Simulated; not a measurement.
# Timings for WSiH7ClF: revPBE and B3LYP

WSiH7ClF has 11 atoms, and is taken here as neutral and with spin multiplicity 2. A geometry optimisation at the B3LYP/def2-SVP level (117 basis functions) took 19 s, on 4 threads of an Arm Neoverse V1.

Neighbour distances at the start: W–Cl 2.30 Å, W–F 1.87 Å, W–H 1.66 to 1.69 Å, Si–H 1.49 Å. No bond of normal length joins WH4ClF and SiH3, which come within 2.73 Å. Geometry optimisation, run with an electronic-structure code. Settings: def2-SVP (117 functions); unrestricted; core potential. B3LYP took 19 s on 4 threads of an Arm Neoverse V1. Result: energy −920.52285 hartree, dipole 0.97 D.

Neighbour distances at the start: W–Cl 2.37 Å, W–F 1.90 Å, W–H 1.66 to 1.69 Å, Si–H 1.50 Å. No bond of normal length joins WH4ClF and SiH3, which come within 3.18 Å. Geometry optimisation, run with an electronic-structure code. Settings: def2-SVP (117 functions); unrestricted; core potential. revPBE took 17 s on 4 threads of an Arm Neoverse V2. Result: energy −920.35953 hartree, dipole 1.48 D.

The B3LYP run was launched with `dft run input.yaml --threads 4 --pin off --max-ram 5120MiB --backend cpu --events-out ev --progress --plain --runs-dir out`.

Times are wall-clock times, each measured once on a host shared with other jobs, which makes it rough. The times of the program are those of a development build of December 2026. Unless noted, its times include a search for a lower state from other starts. Results belong to these settings; their convergence is not shown here.
